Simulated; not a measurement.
# What r²SCAN and CCSD(T) cost for SiPH3F

SiPH3F (SMILES F[P-][SiH3]) has 6 atoms, and is taken here with a charge of −1 and with spin multiplicity 1. A run at the CCSD(T)/def2-SVPD level (95 basis functions) finished in 4.2 s, on 1 thread of an Intel Xeon 6975P-C (Granite Rapids). Every run below took under ten seconds.

Neighbour distances: Si–P 2.22 Å, P–F 1.79 Å, Si–H 1.52 to 1.53 Å. Single points, computed with an electronic-structure code. Each one ran with 1 thread of an Intel Xeon 6975P-C (Granite Rapids).

| Method | Basis | Energy (hartree) | Correlation energy (hartree) | Wall time | Notes |
| --- | --- | --- | --- | --- | --- |
| MP2 | def2-TZVPPD (187 functions) | −731.47783 | −0.54467 | 3.3 s | 11 frozen orbitals |
| CCSD(T) | def2-SVPD (95 functions) | −731.08806 | −0.49358 | 4.2 s | 11 frozen orbitals |

No ratio is drawn from the two times, since the runs differ in settings.

Another geometry was used too. Neighbour distances: Si–P 2.16 Å, P–F 1.72 Å, Si–H 1.47 to 1.49 Å. Single point, run with an electronic-structure code. Settings: def2-SVPD (95 functions); no search from other starts. r²SCAN-D4 took 1.1 s on 1 thread of an Intel Xeon 6975P-C (Granite Rapids). Result: energy −732.16186 hartree, HOMO–LUMO gap 2.62 eV.

The highest filled level lies above zero in at least one run, where the extra charge is then held only by the finite basis.

The CCSD(T)/def2-SVPD run was launched with `dft run input.yaml --threads 1 --pin off --max-ram 2610MiB --events-out events.jsonl --progress --plain --runs-dir runs`.

Each time is the wall time of a single run on a shared host, where other jobs can slow it. The times of the program are those of a development build of December 2026. Unless noted, its times include a search for a lower state from other starts. The results hold for the settings shown, and need not be converged.
